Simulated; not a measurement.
What HF and r²SCAN cost for GeSi2H3Cl

GeSi2H3Cl (SMILES [SiH][Ge](=[SiH2])[Cl]) has 7 atoms, and is taken here as neutral and with spin multiplicity 1. A run at the r²SCAN-D4/def2-SVP level (101 basis functions) finished in 1.7 s, on 1 thread of an Intel Xeon 6975P-C (Granite Rapids).

Neighbour distances: Ge–Cl 2.34 Å, Ge–Si 2.33 to 2.40 Å, Si–H 1.47 to 1.50 Å. Single points, computed with an electronic-structure code. Hardware for each run: 1 thread of an Intel Xeon 6975P-C (Granite Rapids).

Method     Basis                     Energy (hartree)  HOMO–LUMO gap (eV)  Wall time  Notes
r²SCAN-D4  def2-SVP (101 functions)  −3117.26117       1.44                1.7 s      no search from other starts
HF         STO-3G (48 functions)     −3079.20197       –                   0.34 s

No ratio is drawn from the two times, since the runs differ in settings.

The r²SCAN-D4/def2-SVP run was launched with:
    dft run input.yaml --threads 1 --pin off --max-ram 2610MiB --events-out events.jsonl --progress --plain --runs-dir runs

Each time is the wall time of a single run on a shared host, where other jobs can slow it. The times of the program are those of a development build of December 2026. Unless noted, its times include a search for a lower state from other starts. Results belong to these settings; their convergence is not shown here.
